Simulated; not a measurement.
GeSiNH5O: results and run times by method

GeSiNH5O (SMILES N[Si](=O)[GeH3]) has 9 atoms, and is taken here as neutral and with spin multiplicity 1. A run at the r²SCAN-D4/def2-SVP level (103 basis functions) took 1.4 s, on 2 threads of an Arm Neoverse V2. Every run below took under ten seconds.

Neighbour distances include: Ge–Si 2.32 Å, Si–O 1.51 Å, Si–N 1.70 Å, Ge–H 1.49 to 1.50 Å. Single points, run with an electronic-structure code. Each run used 2 threads of an Arm Neoverse V2.

Method     Basis                     Energy (hartree)  Wall time  Notes
r²SCAN-D4  def2-SVP (103 functions)  −2498.95811       1.4 s      no search from other starts
HF         STO-3G (42 functions)     −2467.82504       0.16 s

No cost ratio is given, since the runs differ in settings.

The r²SCAN-D4/def2-SVP run was launched with:
    dft run input.yaml --threads 2 --pin off --max-ram 4350MiB --events-out events.jsonl --progress --plain --runs-dir runs

Times are wall-clock times, each measured once on a host shared with other jobs, which makes it rough. The program was a development build of December 2026, and later builds may differ in speed. Unless noted, its times include a search for a lower state from other starts. The results hold for the settings shown, and need not be converged.
